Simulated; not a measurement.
# The cost of calculations on C15H21LaO3S3

C15H21LaO3S3 has 43 atoms, and is taken here with a charge of −1 and with spin multiplicity 2. A run at the B2PLYP/def2-TZVP level (835 basis functions) took 36 s, on one NVIDIA H100 GPU and 2 threads of an AMD EPYC 7R13 (Zen 3), building on an earlier run. Every run below took under a minute.

Neighbour distances include: La–S 2.94 to 2.95 Å, La–O 2.37 Å, La–C 3.54 Å, C–S 1.71 Å. Single points, computed with an electronic-structure code. Settings: def2-TZVP (835 functions); unrestricted; no search from other starts; density fitting; core potential. Each run used one NVIDIA H100 GPU and 2 threads of an AMD EPYC 7R13 (Zen 3).

| Method | Energy (hartree) | Wall time | Notes |
| --- | --- | --- | --- |
| PBE-D4 | −2035.27167 | 14 s | started from an earlier run |
| PBE0-D4 | −2035.37762 | 28 s |  |
| B2PLYP | −2035.51782 | 36 s | 33 frozen orbitals; started from an earlier run |

No ratio to PBE-D4 is drawn for PBE0-D4 or B2PLYP, because of different settings or a start from an earlier run. The highest filled level lies above zero in at least one run, where the extra charge is then held only by the finite basis.

The B2PLYP run was launched with `dft run in.yaml --threads 2 --pin off --events-out ev --progress --plain --max-ram 32768MiB --backend cuda --devices 0, --max-vram 18GiB`.

Times are wall-clock times, each measured once on a host shared with other jobs, which makes it rough. Other jobs may have used the GPU too. The times of the program are those of a development build of December 2026. The results hold for the settings shown, and need not be converged.
